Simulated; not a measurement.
The cost of calculations on C3H7NOSi

C3H7NOSi has 13 atoms, and is taken here as neutral and with spin multiplicity 1. A run at the CCSD(T)/def2-TZVPP level (295 basis functions) needed 14 min, on 4 threads of an Arm Neoverse V2.

Neighbour distances include: Si–O 1.69 Å, Si–C 1.89 to 2.24 Å, C–O 1.38 Å, C–N 1.43 Å. Single points, computed with an electronic-structure code. Hardware for each run: 4 threads of an Arm Neoverse V2.

Method     Basis                       Energy (hartree)  Correlation energy (hartree)  HOMO–LUMO gap (eV)  Dipole (D)  Wall time  Notes
LDA        def2-TZVPP (295 functions)  −534.85654        –                             4.11                –           1.8 s
revPBE-D4  def2-TZVPP (295 functions)  −537.98833        –                             4.22                –           2.8 s
B97M-V     def2-TZVPP (295 functions)  −537.98973        –                             4.69                –           12 s
r²SCAN-D4  def2-TZVPP (295 functions)  −537.92954        –                             4.77                1.22        6.5 s      also forces
BHLYP-D4   def2-TZVPP (295 functions)  −537.95977        –                             8.19                –           4.1 s
HSE06-D4   def2-TZVPP (295 functions)  −537.67249        –                             5.49                –           4.3 s
PBE0-D4    def2-TZVPP (295 functions)  −537.69268        –                             6.27                –           4.0 s
PBE-QIDH   def2-TZVPP (295 functions)  −537.56092        –                             –                   –           8.0 s      10 frozen orbitals
MP2        def2-QZVPP (565 functions)  −537.15897        −1.12250                      –                   –           34 s       10 frozen orbitals
RPA@PBE    def2-TZVPP (295 functions)  −537.64601        −1.70058                      –                   –           7.5 s      10 frozen orbitals
CCSD(T)    def2-TZVPP (295 functions)  −537.15153        −1.13559                      –                   –           14 min     10 frozen orbitals

On like hardware and at like settings, PBE-QIDH/def2-TZVPP took about 4.6 times as long as LDA/def2-TZVPP, RPA@PBE/def2-TZVPP about 4.3 times and CCSD(T)/def2-TZVPP about 480 times. No ratio to LDA/def2-TZVPP is drawn for r²SCAN-D4/def2-TZVPP or MP2/def2-QZVPP, since the runs differ in settings.

Times are wall-clock times, each measured once on a shared host, where other jobs can slow it. The program was a development build of December 2026, and later builds may differ in speed. Unless noted, its times include a search for a lower state from other starts. Results belong to these settings; their convergence is not shown here.
